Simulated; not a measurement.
# What PBE and r²SCAN cost for Cu2PbS4

The system is a crystal of composition Cu2PbS4. A run at the r²SCAN level (7 atoms, 6×6×6 k mesh) needed 22 s, on 1 thread of an AMD EPYC 9R45 (Zen 5). Every run below took under a minute.

Cell: 7 atoms, space group P-42m, edges of 5.251, 5.251 and 5.657 Å, angles of 90°, 22.28 Å³ per atom. Single points with forces and stress, computed with an electronic-structure code. Settings: no spin polarisation. Each run used 1 thread of an AMD EPYC 9R45 (Zen 5).
- PBE (plane waves to 420 eV with PAW; 4×4×4 mesh): 5.0 s; no gap, pressure 0.1 GPa, largest force 0.056 eV/Å
- r²SCAN (plane waves to 500 eV with PAW; 6×6×6 mesh): 22 s; no gap, pressure −2.0 GPa, largest force 0.187 eV/Å

No ratio is drawn from the two times, since the runs differ in settings.

The r²SCAN run was launched with `dft run input.yaml --threads 1 --pin off --max-ram 2560MiB --backend cpu --events-out ev --progress --plain --runs-dir out`.

Each time is the wall time of a single run on a host shared with other jobs, which makes it rough. The times of the program are those of a development build of December 2026. Results belong to these settings; their convergence is not shown here.
